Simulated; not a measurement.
How long does CCSDTQ take for SiAsH2?

SiAsH2 has 4 atoms, and is taken here as neutral and with spin multiplicity 6, which need not be its ground state. A run at the CCSDTQ/cc-pVDZ level (55 basis functions) finished in 1.8 min, on one NVIDIA H100 GPU and 2 threads of an AMD EPYC 7R13 (Zen 3). Every run below took under five minutes.

Neighbour distances: Si–As 2.43 Å, As–H 1.53 Å, Si–H 1.50 Å. Single points, computed with an electronic-structure code.

Method    Basis                    Energy (hartree)  Correlation energy (hartree)  Dipole (D)  Wall time  Hardware                                            Notes
PBE       cc-pVTZ (105 functions)  −2525.80848       –                             –           15 s       1 × NVIDIA H100 + 2 threads, AMD EPYC 7R13 (Zen 3)  unrestricted
B97M-V    cc-pVTZ (105 functions)  −2525.79978       –                             –           7.5 s      1 × NVIDIA H100 + 2 threads, AMD EPYC 7R13 (Zen 3)  unrestricted
r²SCAN    cc-pVTZ (105 functions)  −2526.26277       –                             1.15        11 s       1 × NVIDIA H100 + 2 threads, AMD EPYC 7R13 (Zen 3)  unrestricted; also forces
HF        cc-pVTZ (105 functions)  −2524.08268       –                             –           3.4 s      1 thread, AMD EPYC 7R13 (Zen 3)                     unrestricted
B3LYP     cc-pVTZ (105 functions)  −2526.34896       –                             –           5.0 s      1 × NVIDIA H100 + 2 threads, AMD EPYC 7R13 (Zen 3)  unrestricted
PBE0      cc-pVTZ (105 functions)  −2525.90171       –                             1.07        7.5 s      1 × NVIDIA H100 + 2 threads, AMD EPYC 7R13 (Zen 3)  unrestricted; also forces
ωB97M-V   cc-pVTZ (105 functions)  −2526.12961       –                             1.13        7.0 s      1 × NVIDIA H100 + 2 threads, AMD EPYC 7R13 (Zen 3)  unrestricted; also forces
B2PLYP    cc-pVTZ (105 functions)  −2525.74839       –                             –           3.4 s      1 × NVIDIA H100 + 2 threads, AMD EPYC 7R13 (Zen 3)  19 frozen orbitals; unrestricted
RPA@PBE   cc-pVTZ (105 functions)  −2524.43960       −0.39322                      –           16 s       1 × NVIDIA H100 + 2 threads, AMD EPYC 7R13 (Zen 3)  19 frozen orbitals; unrestricted
CCSD(T)   cc-pVTZ (105 functions)  −2524.30539       −0.22267                      –           9.5 s      1 × NVIDIA H100 + 2 threads, AMD EPYC 7R13 (Zen 3)  19 frozen orbitals; unrestricted; also forces
CCSDT(Q)  cc-pVTZ (105 functions)  −2524.30787       −0.22515                      –           19 s       1 × NVIDIA H100 + 2 threads, AMD EPYC 7R13 (Zen 3)  19 frozen orbitals; unrestricted
CCSDTQ    cc-pVDZ (55 functions)   −2524.17688       −0.18589                      –           1.8 min    1 × NVIDIA H100 + 2 threads, AMD EPYC 7R13 (Zen 3)  19 frozen orbitals; restricted open-shell

No ratio to PBE/cc-pVTZ is drawn for the higher levels, because of different settings or searches for a lower state. CCSDT(Q)/cc-pVTZ lies 2.48 millihartree below CCSD(T)/cc-pVTZ.

The CCSDTQ/cc-pVDZ run was launched with:
    dft run in.yaml --threads 2 --pin off --events-out ev --progress --plain --max-ram 24576MiB --backend cuda --devices 0, --max-vram 18GiB

Times are wall-clock times, each measured once on a shared host, where other jobs can slow it. Other jobs may have used the GPU too. The program was a development build of December 2026, and later builds may differ in speed. Unless noted, its times include a search for a lower state from other starts. The results hold for the settings shown, and need not be converged.
